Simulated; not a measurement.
# The cost of calculations on C5H6Br2

C5H6Br2 (SMILES BrC=C1CCC1Br) has 13 atoms, and is taken here as neutral and with spin multiplicity 1. A run at the r²SCAN-D4/def2-SVP level (164 basis functions) finished in 3.3 s, on 4 threads of an Arm Neoverse V1. Every run below took under ten seconds.

Neighbour distances: C–Br 1.89 to 1.97 Å, C–C 1.32 to 1.54 Å, C–H 1.08 to 1.09 Å. Single points, computed with an electronic-structure code. Each run used 4 threads of an Arm Neoverse V1.

| Method | Basis | Energy (hartree) | Wall time | Notes |
| --- | --- | --- | --- | --- |
| r²SCAN-D4 | def2-SVP (164 functions) | −5341.50941 | 3.3 s | no search from other starts |
| HF | STO-3G (67 functions) | −5279.81788 | 0.38 s |  |

No ratio is drawn from the two times, since the runs differ in settings.

The r²SCAN-D4/def2-SVP run was launched with `dft run input.yaml --threads 4 --pin off --max-ram 7830MiB --events-out events.jsonl --progress --plain --runs-dir runs`.

Times are wall-clock times, each measured once on a shared host, where other jobs can slow it. The times of the program are those of a development build of December 2026. Unless noted, its times include a search for a lower state from other starts. The results hold for the settings shown, and need not be converged.
